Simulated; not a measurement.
Zn4Te4 at 4 levels of theory: results, times and hardware

Zn4Te4 has 8 atoms, and is taken here with a charge of −1 and with spin multiplicity 2. A run at the PBE0-D4/def2-SVP level (228 basis functions) needed 38 s, on 4 threads of an Arm Neoverse V1. Every run below took under five minutes.

Neighbour distances: Zn–Te 2.47 Å. Single points, run with an electronic-structure code. Settings: def2-SVP (228 functions); unrestricted; no search from other starts; core potential. Hardware for each run: 4 threads of an Arm Neoverse V1.

Method     Energy (hartree)  Wall time  Notes
PBE-D4     −8187.89410       15 s       started from an earlier run
revPBE-D4  −8188.68796       15 s       started from an earlier run
PBE0-D4    −8188.08382       38 s

No ratio to PBE-D4 is drawn for PBE0-D4, since the runs differ in settings. The highest filled level lies above zero in at least one run, where the extra charge is then held only by the finite basis.

The starting geometry is the same as above. Geometry optimisation, computed with an electronic-structure code. Settings: def2-SVP (228 functions); unrestricted; no search from other starts; core potential. r²SCAN-D4 took 3.8 min on 4 threads of an Arm Neoverse V1. Result: energy −8189.43662 hartree.

The PBE0-D4 run was launched with:
    dft run in.yaml --threads 4 --pin off --events-out ev --progress --plain --max-ram 6963MiB

Each time is the wall time of a single run on a shared host, where other jobs can slow it. The program was a development build of December 2026, and later builds may differ in speed. Results belong to these settings; their convergence is not shown here.
